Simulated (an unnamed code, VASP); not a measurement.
# How long does PBE0 take for NaCd4As3?

The system is a crystal of composition NaCd4As3. A run at the PBE0 level (8 atoms, 3×3×3 k mesh) finished in 30 min in VASP, with 4 MPI ranks on an Intel Xeon Platinum 8375C (Ice Lake).

Starting cell: 8 atoms, space group R-3m, edges of 11.518 Å, angles of 22.3°, 24.12 Å³ per atom. Relaxations of cell and atoms, computed with the unnamed code. Settings: no spin polarisation.
- PBE (plane waves to 420 eV with PAW; 12×12×12 mesh; also fields on a grid): relaxed volume 25.36 Å³/atom, no gap
- r²SCAN (plane waves to 500 eV with PAW (an earlier set); 6×6×6 mesh): relaxed volume 24.53 Å³/atom, no gap

Another cell: 8 atoms, space group R-3m, edges of 4.482, 4.482 and 11.590 Å, angles of 101.2°, 101.2° and 60°, 24.57 Å³ per atom. Single point with forces and stress, computed with VASP 6.6.1. Settings: plane waves to 400 eV with PAW (As, Cd, Na_pv); a 3×3×3 k mesh; no spin polarisation. PBE0 took 30 min with 4 MPI ranks on an Intel Xeon Platinum 8375C (Ice Lake). Result: gap 0.76 eV, pressure 0.0 GPa, largest force 0.061 eV/Å.

The time of PBE0 includes a first step with PBE, which took 24 s.

Each step of the PBE0 run was launched with `mpirun -np 4 vasp_std > vasp.out`.

Each time is the wall time of a single run on a host shared with other jobs, which makes it rough. The unnamed code was a development build of December 2026. Gaps are read on the k mesh, which can miss the band edges. The results hold for the settings shown, and need not be converged.
